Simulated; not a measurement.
# How long does r²SCAN take for RbAu5?

The system is a crystal of composition RbAu5. A relaxation of cell and atoms at the r²SCAN level (6 atoms, 7×7×7 k mesh) needed 1.7 min, on 2 threads of an Intel Xeon Platinum 8259CL (Cascade Lake). Every run below took under five minutes.

Starting cell: 6 atoms, space group P6/mmm, edges of 5.760, 5.760 and 4.448 Å, angles of 90°, 90° and 120°, 21.30 Å³ per atom. Relaxations of cell and atoms, computed with an electronic-structure code. Settings: no spin polarisation.

| Method | Basis | k mesh | Relaxed volume (Å³/atom) | Gap (eV) | Wall time | Hardware |
| --- | --- | --- | --- | --- | --- | --- |
| PBE | PAW, 420 eV | 9×9×8 | 22.82 | none | 72 s | 1 thread, Intel Xeon 6975P-C (Granite Rapids) |
| PBEsol | PAW, 420 eV | 6×6×8 | 21.26 | none | 54 s | 1 thread, Arm Neoverse V2 |
| r²SCAN | PAW (an earlier set), 500 eV | 7×7×7 | 22.03 | none | 1.7 min | 2 threads, Intel Xeon Platinum 8259CL (Cascade Lake) |

No ratio to PBE is drawn for r²SCAN, since the runs differ in hardware and settings.

The r²SCAN run was launched with `dft run input.yaml --threads 2 --pin off --max-ram 5632MiB --backend cpu --events-out ev --progress --plain --runs-dir out`.

Each time is the wall time of a single run on a shared host, where other jobs can slow it. The times of the program are those of a development build of December 2026. The results hold for the settings shown, and need not be converged.
